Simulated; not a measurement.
# Timings for AlSiH4O2F: LDA, CCSD(T) and more

AlSiH4O2F (SMILES [OH][Al]([F])[O][SiH3]) has 9 atoms, and is taken here as neutral and with spin multiplicity 1. A run at the CCSD(T)/def2-TZVPP level (233 basis functions) needed 84 s, on 4 threads of an Arm Neoverse V2. Every run below took under five minutes.

Neighbour distances include: Al–F 1.64 Å, Si–O 1.63 Å, Al–O 1.67 to 1.68 Å, Si–H 1.49 Å. Single points, run with an electronic-structure code. Hardware for each run: 4 threads of an Arm Neoverse V2.

| Method | Basis | Energy (hartree) | Correlation energy (hartree) | HOMO–LUMO gap (eV) | Dipole (D) | Wall time | Notes |
| --- | --- | --- | --- | --- | --- | --- | --- |
| LDA | def2-TZVPP (233 functions) | −781.04210 | – | 5.51 | – | 0.95 s |  |
| BLYP-D4 | def2-TZVPP (233 functions) | −784.97298 | – | 5.62 | – | 1.4 s |  |
| B97M-V | def2-TZVPP (233 functions) | −784.77366 | – | 6.23 | – | 6.0 s |  |
| r²SCAN-D4 | def2-TZVPP (233 functions) | −784.82594 | – | 6.52 | 2.15 | 3.0 s | also forces |
| B3LYP | def2-TZVPP (233 functions) | −785.03985 | – | – | – | 1.9 s |  |
| HSE06-D4 | def2-TZVPP (233 functions) | −784.47151 | – | 7.24 | – | 2.3 s |  |
| PBE0-D4 | def2-TZVPP (233 functions) | −784.49540 | – | 8.02 | – | 2.1 s |  |
| PBE-QIDH | def2-TZVPP (233 functions) | −784.29646 | – | – | – | 4.0 s | 13 frozen orbitals |
| MP2 | def2-QZVPP (431 functions) | −783.76784 | −1.00182 | – | – | 13 s | 13 frozen orbitals |
| RPA@PBE | def2-TZVPP (233 functions) | −784.12377 | −1.45365 | – | – | 4.7 s | 13 frozen orbitals |
| CCSD | def2-TZVPP (233 functions) | −783.68181 | −0.94578 | – | – | 34 s | 13 frozen orbitals |
| CCSD(T) | def2-TZVPP (233 functions) | −783.71146 | −0.97543 | – | – | 84 s | 13 frozen orbitals |

On like hardware and at like settings, PBE-QIDH/def2-TZVPP took about 2.9 times as long as BLYP-D4/def2-TZVPP, RPA@PBE/def2-TZVPP about 3.3 times and CCSD(T)/def2-TZVPP about 60 times. No ratio to BLYP-D4/def2-TZVPP is drawn for r²SCAN-D4/def2-TZVPP or MP2/def2-QZVPP, since the runs differ in settings.

The CCSD(T)/def2-TZVPP run was launched with `dft run in.yaml --threads 4 --pin off --events-out ev --progress --plain --max-ram 10444MiB`.

Times are wall-clock times, each measured once on a host shared with other jobs, which makes it rough. The program was a development build of December 2026, and later builds may differ in speed. Unless noted, its times include a search for a lower state from other starts. The results hold for the settings shown, and need not be converged.
